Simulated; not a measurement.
# C8H19GaO2 at 5 levels of theory: results, times and hardware

C8H19GaO2 has 30 atoms, and is taken here as neutral and with spin multiplicity 1. A run at the MP2/def2-SVP level (267 basis functions) needed 8.5 s, on 4 threads of an Arm Neoverse V2, building on an earlier run. Every run below took under a minute.

Neighbour distances include: Ga–O 2.33 Å, C–O 1.44 Å, C–C 1.53 to 1.55 Å, Ga–H 1.59 to 1.60 Å. Single points, computed with an electronic-structure code. Settings: no search from other starts; started from an earlier run. Each one ran with 4 threads of an Arm Neoverse V2.

| Method | Basis | Energy (hartree) | Correlation energy (hartree) | HOMO–LUMO gap (eV) | Dipole (D) | Wall time | Notes |
| --- | --- | --- | --- | --- | --- | --- | --- |
| LDA | def2-TZVP (472 functions) | −2384.64195 | – | 5.62 | – | 5.5 s |  |
| PBE-D4 | def2-TZVP (472 functions) | −2390.85422 | – | 5.84 | – | 9.0 s |  |
| r²SCAN-D4 | def2-TZVP (472 functions) | −2391.45294 | – | 6.57 | 0.98 | 19 s | also forces |
| PBE0-D4 | def2-TZVP (472 functions) | −2390.94763 | – | 7.98 | – | 20 s |  |
| MP2 | def2-SVP (267 functions) | −2388.08298 | −1.73455 | – | – | 8.5 s | 19 frozen orbitals |

No ratio to PBE-D4/def2-TZVP is drawn for r²SCAN-D4/def2-TZVP, PBE0-D4/def2-TZVP or MP2/def2-SVP, because of different settings or a start from an earlier run.

The MP2/def2-SVP run was launched with `dft run in.yaml --threads 4 --pin off --events-out ev --progress --plain --max-ram 6963MiB`.

Each time is the wall time of a single run on a host shared with other jobs, which makes it rough. The times of the program are those of a development build of December 2026. Results belong to these settings; their convergence is not shown here.
